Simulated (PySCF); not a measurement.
# What mPW1PW91 and PBE0 cost for C5H11As

C5H11As (SMILES C[As]1CCCC1) has 17 atoms, and is taken here as neutral and with spin multiplicity 1. An NMR calculation at the PBE0/6-311G** level (200 basis functions) finished in 31 s in PySCF, on 1 thread of an Arm Neoverse V1. Every run below took under a minute.

Neighbour distances: C–As 1.98 to 2.00 Å, C–C 1.52 to 1.53 Å, C–H 1.09 Å. NMR calculations with field gradients, computed with PySCF 2.14.0 (with in-house routines). Settings: density fitting. Each one ran with 1 thread of an Arm Neoverse V1.
- PBE0 (6-311G**, 200 functions): 31 s; mean C shielding 161.1 ppm, mean H shielding 30.58 ppm, HOMO–LUMO gap 7.50 eV
- mPW1PW91 (pcSseg-1, 181 functions): 42 s; mean C shielding 157.0 ppm, mean H shielding 30.33 ppm, HOMO–LUMO gap 7.65 eV

No cost ratio is given, since the runs differ in settings.

Times are wall-clock times, each measured once on a shared host, where other jobs can slow it. Results belong to these settings; their convergence is not shown here.
